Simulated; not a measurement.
# Timings for C2HFSe: HF and r²SCAN

C2HFSe (SMILES F[C]C=[Se]) has 5 atoms, and is taken here as neutral and with spin multiplicity 3, which need not be its ground state. A run at the r²SCAN-D4/def2-SVP level (79 basis functions) took 2.1 s, on 1 thread of an Intel Xeon 6975P-C (Granite Rapids). Every run below took under ten seconds.

Neighbour distances: C–Se 1.95 Å, C–F 1.31 Å, C–C 1.29 Å, C–H 1.08 Å. Single points, run with an electronic-structure code. Settings: unrestricted. Each one ran with 1 thread of an Intel Xeon 6975P-C (Granite Rapids).

| Method | Basis | Energy (hartree) | Wall time | Notes |
| --- | --- | --- | --- | --- |
| r²SCAN-D4 | def2-SVP (79 functions) | −2577.55281 | 2.1 s | no search from other starts |
| HF | STO-3G (34 functions) | −2546.87720 | 0.56 s |  |

No cost ratio is given, since the runs differ in settings. ⟨S²⟩ of the unrestricted determinant reaches 2.30, against 2.00 for a pure spin state.

The r²SCAN-D4/def2-SVP run was launched with `dft run input.yaml --threads 1 --pin off --max-ram 2610MiB --events-out events.jsonl --progress --plain --runs-dir runs`.

Times are wall-clock times, each measured once on a shared host, where other jobs can slow it. The program was a development build of December 2026, and later builds may differ in speed. Unless noted, its times include a search for a lower state from other starts. The results hold for the settings shown, and need not be converged.
